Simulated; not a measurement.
# How long does r²SCAN take for BN2H3F?

BN2H3F (SMILES N[N]BF) has 7 atoms, and is taken here as neutral and with spin multiplicity 2. A run at the r²SCAN-D4/def2-SVP level (71 basis functions) finished in 1.4 s, on 1 thread of an Intel Xeon 6975P-C (Granite Rapids). Every run below took under ten seconds.

Neighbour distances include: B–F 1.34 Å, N–N 1.32 Å, B–N 1.35 Å, N–H 1.02 Å. Single points, run with an electronic-structure code. Settings: unrestricted. Each one ran with 1 thread of an Intel Xeon 6975P-C (Granite Rapids).
- r²SCAN-D4 (def2-SVP, 71 functions; no search from other starts): 1.4 s; energy −235.70448 hartree
- HF (STO-3G, 23 functions): 0.10 s; energy −231.63675 hartree

No cost ratio is given, since the runs differ in settings.

The r²SCAN-D4/def2-SVP run was launched with `dft run input.yaml --threads 1 --pin off --max-ram 2610MiB --events-out events.jsonl --progress --plain --runs-dir runs`.

Each time is the wall time of a single run on a shared host, where other jobs can slow it. The times of the program are those of a development build of December 2026. Unless noted, its times include a search for a lower state from other starts. Results belong to these settings; their convergence is not shown here.
